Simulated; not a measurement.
# The cost of calculations on C10H16HfP2

C10H16HfP2 has 29 atoms, and is taken here as neutral and with spin multiplicity 3, which need not be its ground state. A run at the MP2/def2-SVP level (288 basis functions) needed 39 s, on 4 threads of an Arm Neoverse V1, building on an earlier run. Every run below took under a minute.

Neighbour distances include: Hf–P 2.59 Å, Hf–C 2.49 to 2.62 Å, C–C 1.42 to 1.43 Å, P–H 1.44 to 1.46 Å. Single points, computed with an electronic-structure code. Settings: def2-SVP (288 functions); unrestricted; no search from other starts; core potential; started from an earlier run. Hardware for each run: 4 threads of an Arm Neoverse V1.

| Method | Energy (hartree) | Correlation energy (hartree) | Wall time | Notes |
| --- | --- | --- | --- | --- |
| PBE-D4 | −1120.12270 | – | 18 s |  |
| r²SCAN-D4 | −1120.65581 | – | 44 s |  |
| PBE0-D4 | −1120.20101 | – | 28 s |  |
| MP2 | −1118.26806 | −1.90019 | 39 s | 20 frozen orbitals |

No ratio to PBE-D4 is drawn for r²SCAN-D4, PBE0-D4 or MP2, because of a start from an earlier run.

The MP2 run was launched with `dft run in.yaml --threads 4 --pin off --events-out ev --progress --plain --max-ram 6963MiB`.

Each time is the wall time of a single run on a shared host, where other jobs can slow it. The program was a development build of December 2026, and later builds may differ in speed. Results belong to these settings; their convergence is not shown here.
